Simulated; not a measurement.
The cost of calculations on Na2TiO3

The system is a crystal of composition Na2TiO3. A run at the r²SCAN level (12 atoms, 6×6×6 k mesh) finished in 95 s, on 1 thread of an Intel Xeon at 2.5 GHz (Skylake/Cascade Lake). Every run below took under five minutes.

Starting cell: 12 atoms, space group C2/c, edges of 5.617, 5.617 and 5.750 Å, angles of 100.6°, 100.6° and 118.4°, 12.41 Å³ per atom. Relaxation of cell and atoms, computed with an electronic-structure code. Further output: populations. Settings: plane waves to 420 eV with PAW; a 3×3×2 k mesh; spin-polarised. PBE took 2.3 min on 1 thread of an Intel Xeon at 2.5 GHz (Skylake/Cascade Lake). Result: relaxed volume 11.10 Å³/atom, gap 2.47 eV.

Another cell: 12 atoms, space group C2/c, edges of 5.496, 5.496 and 5.283 Å, angles of 102.4°, 102.4° and 114.8°, 11.06 Å³ per atom. Single point with forces and stress, run with an electronic-structure code. Settings: plane waves to 500 eV with PAW; a 6×6×6 k mesh; no spin polarisation. r²SCAN took 95 s on 1 thread of an Intel Xeon at 2.5 GHz (Skylake/Cascade Lake). Result: gap 2.68 eV, pressure −4.5 GPa, largest force 0.148 eV/Å.

The r²SCAN run was launched with:
    dft run input.yaml --threads 1 --pin off --max-ram 2560MiB --backend cpu --events-out ev --progress --plain --runs-dir out

Times are wall-clock times, each measured once on a host shared with other jobs, which makes it rough. The program was a development build of December 2026, and later builds may differ in speed. Gaps are read on the k mesh, which can miss the band edges. Some runs may not have reached the lowest state. The results hold for the settings shown, and need not be converged.
